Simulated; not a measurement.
# C4H10Cl3NSi: results and run times by method

C4H10Cl3NSi has 19 atoms, and is taken here with a charge of −1 and with spin multiplicity 2. A run at the ωB97M-V/def2-mTZVP level (213 basis functions) needed 7.1 min, on 4 threads of an AMD EPYC 7R13 (Zen 3). Every run below took under ten minutes.

Neighbour distances include: Si–Cl 2.04 to 2.05 Å, Si–N 1.68 Å, C–N 1.47 Å, C–C 1.52 to 1.53 Å. Single points with forces, computed with an electronic-structure code. Settings: unrestricted. Each one ran with 4 threads of an AMD EPYC 7R13 (Zen 3).

| Method | Basis | Energy (hartree) | Wall time |
| --- | --- | --- | --- |
| ωB97M-V | def2-mTZVP (213 functions) | −1883.31695 | 7.1 min |
| ωB97X-V | 6-31G* (162 functions) | −1883.02133 | 55 s |

No ratio is drawn from the two times, since the runs differ in settings.

The ωB97M-V/def2-mTZVP run was launched with `dft run in.yaml --threads 4 --pin off --events-out ev --progress --plain --max-ram 66560MiB --backend cpu`.

Each time is the wall time of a single run on a host shared with other jobs, which makes it rough. The times of the program are those of a development build of December 2026. Unless noted, its times include a search for a lower state from other starts. Results belong to these settings; their convergence is not shown here.
